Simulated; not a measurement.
# Timings for Li9: PBE, PBE0 and more

Li9 has 9 atoms, and is taken here as neutral and with spin multiplicity 2. A run at the PBE0/def2-TZVP level (126 basis functions) needed 19 s, on 4 threads of an Arm Neoverse V1. Every run below took under a minute.

Neighbour distances: Li–Li 2.65 to 3.16 Å. Single points, run with an electronic-structure code. Settings: def2-TZVP (126 functions); unrestricted. Each one ran with 4 threads of an Arm Neoverse V1.

| Method | Energy (hartree) | Wall time | Notes |
| --- | --- | --- | --- |
| PBE | −67.46865 | 8.0 s | no search from other starts; started from an earlier run |
| r²SCAN | −67.61793 | 19 s | no search from other starts; started from an earlier run |
| PBE0 | −67.50387 | 19 s |  |

No ratio to PBE is drawn for r²SCAN or PBE0, because of different settings or a start from an earlier run.

The PBE0 run was launched with `dft run in.yaml --threads 4 --pin off --events-out ev --progress --plain --max-ram 3916MiB`.

Times are wall-clock times, each measured once on a shared host, where other jobs can slow it. The times of the program are those of a development build of December 2026. Unless noted, its times include a search for a lower state from other starts. The results hold for the settings shown, and need not be converged.
